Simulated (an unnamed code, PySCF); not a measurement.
# CH5BF2Si at 10 levels of theory: results, times and hardware

CH5BF2Si (SMILES FB(F)C[SiH3]) has 10 atoms, and is taken here as neutral and with spin multiplicity 1. A run at the CCSD(T)/def2-TZVPP level (236 basis functions) took 2.0 min in the unnamed code, on 4 threads of an Arm Neoverse V1.

Neighbour distances include: Si–C 1.89 Å, B–F 1.32 Å, B–C 1.55 Å, Si–H 1.49 Å. Single points, run with the unnamed code. Hardware for each run: 4 threads of an Arm Neoverse V1.

| Method | Basis | Energy (hartree) | Correlation energy (hartree) | HOMO–LUMO gap (eV) | Dipole (D) | Wall time | Notes |
| --- | --- | --- | --- | --- | --- | --- | --- |
| PBE-D4 | def2-TZVPP (236 functions) | −554.96237 | – | 7.11 | 1.64 | 2.0 s | also forces |
| r²SCAN-D4 | def2-TZVPP (236 functions) | −555.25368 | – | 7.85 | 1.70 | 3.9 s | also forces |
| PBE0-D4 | def2-TZVPP (236 functions) | −555.00772 | – | 9.49 | – | 2.3 s |  |
| ωB97M-V | def2-TZVPP (236 functions) | −555.29528 | – | 13.42 | 1.70 | 9.5 s | also forces |
| ωB97X-V | def2-TZVPP (236 functions) | −555.27318 | – | 14.01 | – | 7.0 s |  |
| B2PLYP | def2-TZVPP (236 functions) | −555.11425 | – | – | – | 4.3 s | 9 frozen orbitals |
| MP2 | def2-QZVPP (448 functions) | −554.53219 | −0.96574 | – | – | 17 s | 9 frozen orbitals |
| CCSD(T) | def2-TZVPP (236 functions) | −554.50292 | −0.95742 | – | – | 2.0 min | 9 frozen orbitals |

With matching settings and hardware, r²SCAN-D4/def2-TZVPP took about 1.9 times as long as PBE-D4/def2-TZVPP, and ωB97M-V/def2-TZVPP about 4.8 times. No ratio to PBE-D4/def2-TZVPP is drawn for the other higher levels, since the runs differ in settings.

Neighbour distances include: Si–C 1.89 Å, B–F 1.32 Å, B–C 1.55 Å, Si–H 1.49 Å. NMR calculations, run with PySCF 2.14.0 (with in-house routines). Settings: pcSseg-2 (257 functions); density fitting. Each one ran with 1 thread of an Arm Neoverse V1.

| Method | Mean C shielding (ppm) | Mean H shielding (ppm) | HOMO–LUMO gap (eV) |
| --- | --- | --- | --- |
| PBE | 184.6 | 28.45 | 7.04 |
| B3LYP | 184.2 | 28.78 | 8.90 |

The CCSD(T)/def2-TZVPP run was launched with `dft run in.yaml --threads 4 --pin off --events-out ev --progress --plain --max-ram 10444MiB`.

Times are wall-clock times, each measured once on a shared host, where other jobs can slow it. The times of the unnamed code are those of a development build of December 2026. Unless noted, its times include a search for a lower state from other starts. Results belong to these settings; their convergence is not shown here.
